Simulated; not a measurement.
# CuPH4O at 3 levels of theory: results, times and hardware

CuPH4O has 7 atoms, and is taken here as neutral and with spin multiplicity 3, which need not be its ground state. A run at the PBE0-D4/def2-TZVP level (137 basis functions) needed 9.5 s, on 4 threads of an Intel Xeon at 2.6 GHz. Every run below took under ten seconds.

Neighbour distances: Cu–P 2.15 Å, Cu–O 1.80 Å, P–H 1.41 Å, O–H 0.96 Å. Single points, computed with an electronic-structure code. Settings: def2-TZVP (137 functions); unrestricted; no search from other starts. Each run used 4 threads of an Intel Xeon at 2.6 GHz.
- PBE-D4 (started from an earlier run): 2.8 s; energy −2058.94282 hartree
- r²SCAN-D4 (started from an earlier run): 8.0 s; energy −2059.34786 hartree
- PBE0-D4: 9.5 s; energy −2058.95890 hartree

No ratio to PBE-D4 is drawn for r²SCAN-D4 or PBE0-D4, because of different settings or a start from an earlier run.

The PBE0-D4 run was launched with `dft run in.yaml --threads 4 --pin off --events-out ev --progress --plain --max-ram 3916MiB`.

Each time is the wall time of a single run on a shared host, where other jobs can slow it. The times of the program are those of a development build of December 2026. Results belong to these settings; their convergence is not shown here.
